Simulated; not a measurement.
Sn2Si8H18 at 5 levels of theory: results, times and hardware

Sn2Si8H18 has 28 atoms, and is taken here as neutral and with spin multiplicity 1. A run at the MP2/def2-SVP level (286 basis functions) needed 17 s, on 4 threads of an Arm Neoverse V2, building on an earlier run.

Neighbour distances include: Sn–Sn 2.78 Å, Sn–Si 2.57 to 2.58 Å, Si–Si 2.35 Å, Sn–H 1.72 Å. Single points, run with an electronic-structure code. Settings: no search from other starts. Each run used 4 threads of an Arm Neoverse V2.

Method     Basis                      Energy (hartree)  Correlation energy (hartree)  HOMO–LUMO gap (eV)  Dipole (D)  Wall time  Notes
PBE-D4     def2-SVP (286 functions)   −2753.48408       –                             4.24                –           7.5 s      core potential; started from an earlier run
r²SCAN-D4  def2-TZVP (504 functions)  −2755.45445       –                             4.48                0.24        37 s       core potential; started from an earlier run; also forces
HF         STO-3G (144 functions)     −14222.16215      –                             14.72               –           3.3 s
PBE0-D4    def2-SVP (286 functions)   −2753.75751       –                             5.86                –           15 s       core potential; started from an earlier run
MP2        def2-SVP (286 functions)   −2748.94446       −1.01607                      –                   –           17 s       48 frozen orbitals; core potential; started from an earlier run

No ratio to PBE-D4/def2-SVP is drawn for r²SCAN-D4/def2-TZVP, PBE0-D4/def2-SVP or MP2/def2-SVP, because of different settings or a start from an earlier run.

The MP2/def2-SVP run was launched with:
    dft run in.yaml --threads 4 --pin off --events-out ev --progress --plain --max-ram 6963MiB

Each time is the wall time of a single run on a host shared with other jobs, which makes it rough. The times of the program are those of a development build of December 2026. Results belong to these settings; their convergence is not shown here.
